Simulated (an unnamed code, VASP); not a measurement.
# How long does r²SCAN take for Hf8Si20?

The system is an interface cell of composition Hf8Si20. A relaxation of the atoms and part of the cell at the r²SCAN level (28 atoms, 9×5×2 k mesh) finished in 53 min in the unnamed code, on 8 threads of an Arm Neoverse V1.

Cell: 28 atoms, edges of 3.842, 6.655 and 19.813 Å, angles of 90°. Single point with forces and stress, computed with VASP 6.6.1. Settings: plane waves to 400 eV with PAW (Hf_pv, Si); a 9×5×2 k mesh; no spin polarisation; PBEsol. Result: no gap, largest force 0.018 eV/Å.

Another structure of this composition, at the start: 28 atoms, edges of 3.849, 6.667 and 21.914 Å, angles of 90°. Relaxation of the atoms and part of the cell, computed with the unnamed code. Further output: populations. Settings: plane waves to 500 eV with PAW; a 9×5×2 k mesh; no spin polarisation. r²SCAN took 53 min on 8 threads of an Arm Neoverse V1. Result: no gap.

The r²SCAN run was launched with `dft run input.yaml --threads 8 --pin off --max-ram 20480MiB --backend cpu --events-out ev --progress --plain --runs-dir out`.

Each time is the wall time of a single run on a host shared with other jobs, which makes it rough. The times of the unnamed code are those of a development build of December 2026. The results hold for the settings shown, and need not be converged.
